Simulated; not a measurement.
What r²SCAN and CCSD(T) cost for C5H13BO

C5H13BO (SMILES COBCC(C)C) has 20 atoms, and is taken here as neutral and with spin multiplicity 1. A run at the CCSD(T)/def2-SVP level (163 basis functions) finished in 65 s, on 4 threads of an Arm Neoverse V1.

Neighbour distances include: C–O 1.42 Å, B–O 1.36 Å, C–C 1.53 to 1.54 Å, B–C 1.57 Å. Single points, computed with an electronic-structure code. Each one ran with 4 threads of an Arm Neoverse V1.

Method   Basis                       Energy (hartree)  Correlation energy (hartree)  Wall time  Notes
MP2      def2-TZVPP (399 functions)  −297.83050        −1.21970                      13 s       7 frozen orbitals
CCSD(T)  def2-SVP (163 functions)    −297.39378        −1.11074                      65 s       7 frozen orbitals

No ratio is drawn from the two times, since the runs differ in settings.

Another geometry was used too. Neighbour distances include: C–O 1.40 Å, B–O 1.33 Å, C–C 1.53 Å, B–C 1.59 Å. Single point, run with an electronic-structure code. Settings: def2-SVP (163 functions); no search from other starts. r²SCAN-D4 took 2.1 s on 4 threads of an Arm Neoverse V1. Result: energy −298.06868 hartree.

The CCSD(T)/def2-SVP run was launched with:
    dft run input.yaml --threads 4 --pin off --max-ram 7830MiB --events-out events.jsonl --progress --plain --runs-dir runs

Each time is the wall time of a single run on a shared host, where other jobs can slow it. The times of the program are those of a development build of December 2026. Unless noted, its times include a search for a lower state from other starts. Results belong to these settings; their convergence is not shown here.
